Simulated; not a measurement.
The cost of calculations on C4H7NSe

C4H7NSe (SMILES [SeH]C1CC=NC1) has 13 atoms, and is taken here as neutral and with spin multiplicity 1. A run at the r²SCAN-D4/def2-SVP level (137 basis functions) needed 2.1 s, on 4 threads of an Arm Neoverse V1. Every run below took under ten seconds.

Neighbour distances include: C–Se 1.99 Å, C–N 1.26 to 1.44 Å, C–C 1.50 to 1.55 Å, Se–H 1.45 Å. Single points, computed with an electronic-structure code. Each run used 4 threads of an Arm Neoverse V1.

Method     Basis                     Energy (hartree)  Wall time  Notes
r²SCAN-D4  def2-SVP (137 functions)  −2612.33764       2.1 s      no search from other starts
HF         STO-3G (50 functions)     −2580.97473       0.22 s

No cost ratio is given, since the runs differ in settings.

The r²SCAN-D4/def2-SVP run was launched with:
    dft run input.yaml --threads 4 --pin off --max-ram 7830MiB --events-out events.jsonl --progress --plain --runs-dir runs

Times are wall-clock times, each measured once on a shared host, where other jobs can slow it. The program was a development build of December 2026, and later builds may differ in speed. Unless noted, its times include a search for a lower state from other starts. Results belong to these settings; their convergence is not shown here.
